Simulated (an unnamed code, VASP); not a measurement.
# The cost of calculations on ZnTeS4

The system is a crystal of composition ZnTeS4. A relaxation of cell and atoms at the r²SCAN+rVV10 level (6 atoms, 6×6×6 k mesh) finished in 1.7 min in the unnamed code, on 2 threads of an AMD EPYC 7R13 (Zen 3).

Starting cell: 6 atoms, space group I-4, edges of 6.220 Å, angles of 128°, 128° and 76.6°, 24.19 Å³ per atom. Relaxation of cell and atoms, run with the unnamed code. Further output: fields on a grid. Settings: plane waves to 500 eV with PAW; a 6×6×6 k mesh; no spin polarisation. r²SCAN+rVV10 took 1.7 min on 2 threads of an AMD EPYC 7R13 (Zen 3). Result: relaxed volume 24.74 Å³/atom, gap 1.43 eV.

Starting cell: 6 atoms, space group I-4, edges of 6.313 Å, angles of 123.8°, 123.8° and 83.5°, 27.73 Å³ per atom. Relaxation of cell and atoms, run with VASP 6.6.1. Settings: plane waves to 500 eV with PAW (S, Te, Zn); a 6×6×6 k mesh; no spin polarisation; PBEsol. Result: relaxed volume 24.22 Å³/atom, gap 0.93 eV.

The r²SCAN+rVV10 run was launched with `dft run input.yaml --threads 2 --pin off --max-ram 29491MiB --backend cpu --events-out ev --progress --plain --runs-dir out`.

Times are wall-clock times, each measured once on a host shared with other jobs, which makes it rough. The times of the unnamed code are those of a development build of December 2026. Gaps are read on the k mesh, which can miss the band edges. The results hold for the settings shown, and need not be converged.
